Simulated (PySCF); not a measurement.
# What mPW1PW91 and PBE0 cost for C5H10O2SSi2

C5H10O2SSi2 (SMILES CS[SiH](O[SiH3])c1ccco1) has 20 atoms, and is taken here as neutral and with spin multiplicity 1. An NMR calculation at the PBE0/pcSseg-1 level (241 basis functions) needed 54 s in PySCF, on 1 thread of an Arm Neoverse V1.

Neighbour distances include: Si–S 2.13 Å, C–S 1.82 Å, Si–O 1.65 to 1.67 Å, Si–C 1.86 Å. NMR calculations, computed with PySCF 2.14.0 (with in-house routines). Settings: pcSseg-1 (241 functions); density fitting. Each run used 1 thread of an Arm Neoverse V1.
- PBE0 (also field gradients): 54 s; mean C shielding 70.8 ppm, mean H shielding 26.41 ppm, HOMO–LUMO gap 6.41 eV
- mPW1PW91: 53 s; mean C shielding 69.7 ppm, mean H shielding 26.49 ppm, HOMO–LUMO gap 6.41 eV

No cost ratio is given, since the runs differ in settings.

Each time is the wall time of a single run on a shared host, where other jobs can slow it. The results hold for the settings shown, and need not be converged.
